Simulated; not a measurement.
# How long does r²SCAN take for C4H10B?

C4H10B (SMILES BC[CH+]CC) has 15 atoms, and is taken here with a charge of +1 and with spin multiplicity 1. A run at the r²SCAN-D4/def2-SVP level (120 basis functions) finished in 0.98 s, on 2 threads of an Intel Xeon 6975P-C (Granite Rapids).

Neighbour distances: C–C 1.41 to 1.52 Å, B–C 1.62 Å, C–H 1.09 to 1.10 Å, B–H 1.16 Å. Single points, computed with an electronic-structure code. Each run used 2 threads of an Intel Xeon 6975P-C (Granite Rapids).
- r²SCAN-D4 (def2-SVP, 120 functions; no search from other starts): 0.98 s; energy −182.70235 hartree
- HF (STO-3G, 35 functions): 0.12 s; energy −179.56155 hartree

No ratio is drawn from the two times, since the runs differ in settings.

The r²SCAN-D4/def2-SVP run was launched with `dft run input.yaml --threads 2 --pin off --max-ram 4350MiB --events-out events.jsonl --progress --plain --runs-dir runs`.

Times are wall-clock times, each measured once on a shared host, where other jobs can slow it. The program was a development build of December 2026, and later builds may differ in speed. Unless noted, its times include a search for a lower state from other starts. The results hold for the settings shown, and need not be converged.
